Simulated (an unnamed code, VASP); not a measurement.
# Ga3Si30As3 at 2 levels of theory: results, times and hardware

The system is an interface cell of composition Ga3Si30As3. A run at the HSE06 level (36 atoms, 4×3×1 k mesh) needed 6.8 min in the unnamed code, on 7 threads of an Arm Neoverse V2.

Cell: 36 atoms, edges of 3.842, 5.433 and 34.968 Å, angles of 90°. Single point with forces, populations and analysis of states, run with the unnamed code. Settings: plane waves to 420 eV with PAW; a 4×3×1 k mesh; no spin polarisation. HSE06 took 6.8 min on 7 threads of an Arm Neoverse V2. Result: gap 1.10 eV, largest force 0.102 eV/Å.

The cell is the same as above. Single point with forces, stress and fields on a grid, computed with VASP 6.6.1. Settings: plane waves to 400 eV with PAW (As, Ga_d, Si); a 6×4×1 k mesh; no spin polarisation. PBEsol result: gap 0.35 eV, largest force 0.032 eV/Å.

Each time is the wall time of a single run on a shared host, where other jobs can slow it. The unnamed code was a development build of December 2026, and later builds may differ in speed. Gaps lie between the cell's highest filled and lowest empty level on the k mesh. The results hold for the settings shown, and need not be converged.
